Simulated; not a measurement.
# BSi4: results and run times by method

The system is a crystal of composition BSi4. A run at the r²SCAN level (10 atoms, 12×12×12 k mesh) finished in 63 s, on 1 thread of an Intel Xeon 6975P-C (Granite Rapids). Every run below took under five minutes.

Cell: 10 atoms, space group R-3m, edges of 15.364 Å, angles of 13.6°, 17.48 Å³ per atom. Single points with forces and stress, run with an electronic-structure code. Settings: a 12×12×12 k mesh; no spin polarisation. Each run used 1 thread of an Intel Xeon 6975P-C (Granite Rapids).
- PBE (plane waves to 420 eV with PAW; also bands on a path, DOS, Bader charges, populations and fields on a grid): 3.8 min; no gap, pressure 0.0 GPa, largest force 0.005 eV/Å
- r²SCAN (plane waves to 500 eV with PAW): 63 s; no gap, pressure −1.1 GPa, largest force 0.175 eV/Å

No cost ratio is given, since the runs differ in settings.

The r²SCAN run was launched with `dft run input.yaml --threads 1 --pin off --max-ram 2560MiB --backend cpu --events-out ev --progress --plain --runs-dir out`.

Times are wall-clock times, each measured once on a shared host, where other jobs can slow it. The program was a development build of December 2026, and later builds may differ in speed. The results hold for the settings shown, and need not be converged.
